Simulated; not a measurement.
C2H7BGe: results and run times by method

C2H7BGe (SMILES B[CH](C)[GeH]) has 11 atoms, and is taken here as neutral and with spin multiplicity 1. A run at the r²SCAN-D4/def2-SVP level (109 basis functions) needed 5.7 s, on 2 threads of an AMD EPYC (Zen 3). Every run below took under ten seconds.

Neighbour distances include: Ge–C 2.07 Å, C–C 1.53 Å, B–C 1.53 Å, Ge–H 1.63 Å. Single points, run with an electronic-structure code. Each one ran with 2 threads of an AMD EPYC (Zen 3).

Method     Basis                     Energy (hartree)  Wall time  Notes
r²SCAN-D4  def2-SVP (109 functions)  −2181.79284       5.7 s      no search from other starts
HF         STO-3G (40 functions)     −2154.93811       0.88 s

No ratio is drawn from the two times, since the runs differ in settings.

The r²SCAN-D4/def2-SVP run was launched with:
    dft run input.yaml --threads 2 --pin off --max-ram 4350MiB --events-out events.jsonl --progress --plain --runs-dir runs

Each time is the wall time of a single run on a host shared with other jobs, which makes it rough. The program was a development build of December 2026, and later builds may differ in speed. Unless noted, its times include a search for a lower state from other starts. The results hold for the settings shown, and need not be converged.
